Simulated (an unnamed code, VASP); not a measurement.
# How long does HSE06 take for Na2PdH4?

The system is a crystal of composition Na2PdH4. A run at the HSE06 level (7 atoms, 4×4×4 k mesh) finished in 35 s in the unnamed code, on 4 threads of an Arm Neoverse V1.

Cell: 7 atoms, space group I4/mmm, edges of 4.953 Å, angles of 115.7°, 115.7° and 97.7°, 12.95 Å³ per atom. Single points with forces, stress and bands on a path, run with the unnamed code. Settings: no spin polarisation. Each run used 4 threads of an Arm Neoverse V1.

| Method | Basis | k mesh | Gap (eV) | Pressure (GPa) | Largest force (eV/Å) | Wall time | Notes |
| --- | --- | --- | --- | --- | --- | --- | --- |
| PBE | PAW, 420 eV | 8×8×8 | 2.26 | 1.3 | 0.126 | 3.2 s |  |
| r²SCAN | PAW, 500 eV | 8×8×8 | 2.53 | 0.0 | 0.001 | 6.0 s |  |
| HSE06 | PAW, 420 eV | 4×4×4 | 3.46 | 0.4 | 0.023 | 35 s | also fields on a grid |
| PBE0 | PAW, 420 eV | 4×4×4 | 4.18 | 0.4 | 0.014 | 34 s |  |

No ratio to PBE is drawn for r²SCAN, HSE06 or PBE0, since the runs differ in settings.

Starting cell: 7 atoms, space group I4/mmm, edges of 4.946 Å, angles of 115.8°, 115.8° and 97.5°, 12.88 Å³ per atom. Relaxation of cell and atoms, run with VASP 6.6.1. Settings: plane waves to 550 eV with PAW (H, Na_pv, Pd); a 6×6×6 k mesh; no spin polarisation; r²SCAN+rVV10. Result: relaxed volume 12.54 Å³/atom, gap 2.58 eV.

r²SCAN+rVV10 includes a first relaxation with PBE.

The HSE06 run was launched with `dft run input.yaml --threads 4 --pin off --max-ram 5529MiB --backend cpu --events-out ev --progress --plain --runs-dir out`.

Each time is the wall time of a single run on a host shared with other jobs, which makes it rough. The times of the unnamed code are those of a development build of December 2026. Gaps are read on the k mesh, which can miss the band edges. Results belong to these settings; their convergence is not shown here.
